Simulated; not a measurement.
# CBClSi at 2 levels of theory: results, times and hardware

CBClSi (SMILES B#C[Si]Cl) has 4 atoms, and is taken here as neutral and with spin multiplicity 1. A run at the r²SCAN-D4/def2-SVP level (64 basis functions) needed 3.6 s, on 1 thread of an Intel Xeon at 2.5 GHz (Skylake/Cascade Lake). Every run below took under ten seconds.

Neighbour distances: Si–Cl 2.08 Å, Si–C 1.81 Å, B–C 1.32 Å. Single points, computed with an electronic-structure code. Each one ran with 1 thread of an Intel Xeon at 2.5 GHz (Skylake/Cascade Lake).
- r²SCAN-D4 (def2-SVP, 64 functions; no search from other starts): 3.6 s; energy −812.06380 hartree, HOMO–LUMO gap 0.44 eV
- HF (STO-3G, 28 functions): 1.0 s; energy −801.67691 hartree

No cost ratio is given, since the runs differ in settings.

The r²SCAN-D4/def2-SVP run was launched with `dft run input.yaml --threads 1 --pin off --max-ram 2610MiB --events-out events.jsonl --progress --plain --runs-dir runs`.

Times are wall-clock times, each measured once on a host shared with other jobs, which makes it rough. The times of the program are those of a development build of December 2026. Unless noted, its times include a search for a lower state from other starts. Results belong to these settings; their convergence is not shown here.
